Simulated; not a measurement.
What PBE and CCSD(T) cost for Li5H5

Li5H5 has 10 atoms, and is taken here as neutral and with spin multiplicity 3, which need not be its ground state. A run at the CCSD(T)/def2-TZVPP level (165 basis functions) finished in 3.0 min, on 4 threads of an Arm Neoverse V2, building on an earlier run. Every run below took under five minutes.

Neighbour distances: Li–Li 2.46 to 3.11 Å, Li–H 1.80 to 1.86 Å. Single points, run with an electronic-structure code. Settings: unrestricted; started from an earlier run. Each one ran with 4 threads of an Arm Neoverse V2.

Method     Basis                       Energy (hartree)  Correlation energy (hartree)  Wall time  Notes
BLYP-D4    def2-TZVP (100 functions)   −40.54458         –                             1.1 s      no search from other starts
PBE-D4     def2-TZVP (100 functions)   −40.43882         –                             1.0 s      no search from other starts
r²SCAN-D4  def2-TZVP (100 functions)   −40.53924         –                             2.0 s      no search from other starts
BHLYP-D4   def2-TZVP (100 functions)   −40.55273         –                             1.1 s      no search from other starts
HSE06-D4   def2-TZVP (100 functions)   −40.45920         –                             1.2 s      no search from other starts
PBE0-D4    def2-TZVP (100 functions)   −40.46627         –                             1.6 s
PBE-QIDH   def2-TZVP (100 functions)   −40.46656         –                             1.6 s      no frozen orbitals; no search from other starts
MP2        def2-TZVP (100 functions)   −40.38218         −0.26316                      0.35 s     no frozen orbitals; no search from other starts
RPA@PBE    def2-TZVP (100 functions)   −40.69855         −0.60110                      1.4 s      no frozen orbitals; no search from other starts
CCSD(T)    def2-TZVPP (165 functions)  −40.47836         −0.35066                      3.0 min    no frozen orbitals; no search from other starts

No ratio to PBE-D4/def2-TZVP is drawn for the higher levels, because of different settings or a start from an earlier run.

The CCSD(T)/def2-TZVPP run was launched with:
    dft run in.yaml --threads 4 --pin off --events-out ev --progress --plain --max-ram 3916MiB

Times are wall-clock times, each measured once on a host shared with other jobs, which makes it rough. The program was a development build of December 2026, and later builds may differ in speed. Unless noted, its times include a search for a lower state from other starts. Results belong to these settings; their convergence is not shown here.
